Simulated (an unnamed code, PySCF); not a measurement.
# C4H5F3O at 10 levels of theory: results, times and hardware

C4H5F3O (SMILES C=CCOC(F)(F)F) has 13 atoms, and is taken here as neutral and with spin multiplicity 1. A run at the CCSD(T)/def2-TZVPP level (318 basis functions) needed 8.5 s in the unnamed code, on one NVIDIA H100 GPU and 2 threads of an AMD EPYC 7R13 (Zen 3).

Neighbour distances: C–F 1.32 to 1.34 Å, C–O 1.34 to 1.44 Å, C–C 1.32 to 1.49 Å, C–H 1.08 to 1.09 Å. Single points, run with the unnamed code. Each one ran with one NVIDIA H100 GPU and 2 threads of an AMD EPYC 7R13 (Zen 3).

| Method | Basis | Energy (hartree) | Correlation energy (hartree) | HOMO–LUMO gap (eV) | Dipole (D) | Wall time | Notes |
| --- | --- | --- | --- | --- | --- | --- | --- |
| PBE-D4 | def2-TZVPP (318 functions) | −529.84541 | – | 5.60 | 2.41 | 3.9 s | also forces |
| r²SCAN-D4 | def2-TZVPP (318 functions) | −530.15388 | – | 6.05 | 2.50 | 4.5 s | also forces |
| PBE0-D4 | def2-TZVPP (318 functions) | −529.85800 | – | 7.82 | – | 3.7 s |  |
| ωB97M-V | def2-TZVPP (318 functions) | −530.24602 | – | 12.24 | 2.56 | 4.8 s | also forces |
| ωB97X-V | def2-TZVPP (318 functions) | −530.23297 | – | 12.48 | – | 3.8 s |  |
| B2PLYP | def2-TZVPP (318 functions) | −530.05418 | – | – | – | 3.1 s | 8 frozen orbitals |
| MP2 | def2-QZVPP (606 functions) | −529.55416 | −1.75164 | – | – | 5.5 s | 8 frozen orbitals |
| CCSD(T) | def2-TZVPP (318 functions) | −529.48800 | −1.70842 | – | – | 8.5 s | 8 frozen orbitals |

No ratio to PBE-D4/def2-TZVPP is drawn for the higher levels, because of different settings or a GPU on a shared host. A busy host probably lengthened these runs.

Another geometry was used too. Neighbour distances: C–F 1.33 to 1.35 Å, C–O 1.31 to 1.45 Å, C–C 1.32 to 1.50 Å, C–H 1.08 to 1.10 Å. NMR calculations with field gradients, run with PySCF 2.14.0 (with in-house routines). Settings: density fitting.

| Method | Basis | Mean C shielding (ppm) | Mean H shielding (ppm) | HOMO–LUMO gap (eV) | Notes |
| --- | --- | --- | --- | --- | --- |
| BLYP | def2-SVP (137 functions) | 77.4 | 26.52 | 5.74 | continuum solvent, dichloromethane |
| PBE0 | pcSseg-1 (161 functions) | 67.7 | 26.22 | 7.95 | also fields on a grid |

The CCSD(T)/def2-TZVPP run was launched with `dft run in.yaml --threads 2 --pin off --events-out ev --progress --plain --max-ram 22528MiB --backend cuda --devices 0, --max-vram 18GiB`.

Times are wall-clock times, each measured once on a host shared with other jobs, which makes it rough. Other jobs may have used the GPU too. The unnamed code was a development build of December 2026, and later builds may differ in speed. Unless noted, its times include a search for a lower state from other starts. Results belong to these settings; their convergence is not shown here.
